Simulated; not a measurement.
# Timings for Si2NH8OF3: PBE, CCSD(T) and more

Si2NH8OF3 has 15 atoms, and is taken here as neutral and with spin multiplicity 1. A run at the CCSD(T)/def2-TZVPP level (351 basis functions) needed 24 s, on one NVIDIA H100 GPU and 4 threads of an AMD EPYC 7R13 (Zen 3).

Neighbour distances include: Si–Si 2.57 Å, Si–F 1.63 to 2.00 Å, Si–O 1.66 Å, Si–N 1.94 Å. No bond of normal length joins Si2NH7OF3 and H, which come within 1.13 Å. The geometry comes from a search for a transition state. Single points, computed with an electronic-structure code.

| Method | Basis | Energy (hartree) | Correlation energy (hartree) | HOMO–LUMO gap (eV) | Wall time | Hardware | Notes |
| --- | --- | --- | --- | --- | --- | --- | --- |
| LDA | def2-TZVPP (351 functions) | −1008.44849 | – | – | 4.9 s | 1 × NVIDIA H100 + 4 threads, AMD EPYC 7R13 (Zen 3) |  |
| PBE-D4 | def2-TZVPP (351 functions) | −1012.95756 | – | – | 5.5 s | 1 × NVIDIA H100 + 4 threads, AMD EPYC 7R13 (Zen 3) |  |
| B97M-V | def2-TZVPP (351 functions) | −1013.39350 | – | – | 5.5 s | 1 × NVIDIA H100 + 4 threads, AMD EPYC 7R13 (Zen 3) |  |
| r²SCAN-D4 | def2-TZVPP (351 functions) | −1013.45072 | – | – | 6.5 s | 1 × NVIDIA H100 + 4 threads, AMD EPYC 7R13 (Zen 3) |  |
| HF | STO-3G (51 functions) | −997.44115 | – | – | 0.30 s | 4 threads, AMD EPYC 7R13 (Zen 3) |  |
| B3LYP-D4 | def2-TZVPP (351 functions) | −1013.74478 | – | – | 4.6 s | 1 × NVIDIA H100 + 4 threads, AMD EPYC 7R13 (Zen 3) |  |
| PBE0-D4 | def2-TZVPP (351 functions) | −1013.01438 | – | 7.34 | 5.5 s | 1 × NVIDIA H100 + 4 threads, AMD EPYC 7R13 (Zen 3) |  |
| ωB97M-V | def2-TZVPP (351 functions) | −1013.51216 | – | – | 7.5 s | 1 × NVIDIA H100 + 4 threads, AMD EPYC 7R13 (Zen 3) |  |
| PBE-QIDH | def2-TZVPP (351 functions) | −1012.78911 | – | – | 6.5 s | 1 × NVIDIA H100 + 4 threads, AMD EPYC 7R13 (Zen 3) | 15 frozen orbitals |
| MP2 | def2-QZVPP (665 functions) | −1012.19396 | −1.65965 | – | 9.0 s | 1 × NVIDIA H100 + 4 threads, AMD EPYC 7R13 (Zen 3) | 15 frozen orbitals |
| RPA@PBE | def2-TZVPP (351 functions) | −1012.78646 | −2.39347 | – | 8.5 s | 1 × NVIDIA H100 + 4 threads, AMD EPYC 7R13 (Zen 3) | 15 frozen orbitals |
| CCSD(T) | def2-TZVPP (351 functions) | −1012.11204 | −1.61593 | – | 24 s | 1 × NVIDIA H100 + 4 threads, AMD EPYC 7R13 (Zen 3) | 15 frozen orbitals |

No ratio to PBE-D4/def2-TZVPP is drawn for the higher levels, because of different settings or a GPU on a shared host.

The CCSD(T)/def2-TZVPP run was launched with `dft run in.yaml --threads 4 --pin off --events-out ev --progress --plain --max-ram 66560MiB --backend cuda --devices 0, --max-vram 37GiB`.

Each time is the wall time of a single run on a host shared with other jobs, which makes it rough. Other jobs may have used the GPU too. The program was a development build of December 2026, and later builds may differ in speed. Unless noted, its times include a search for a lower state from other starts. Results belong to these settings; their convergence is not shown here.
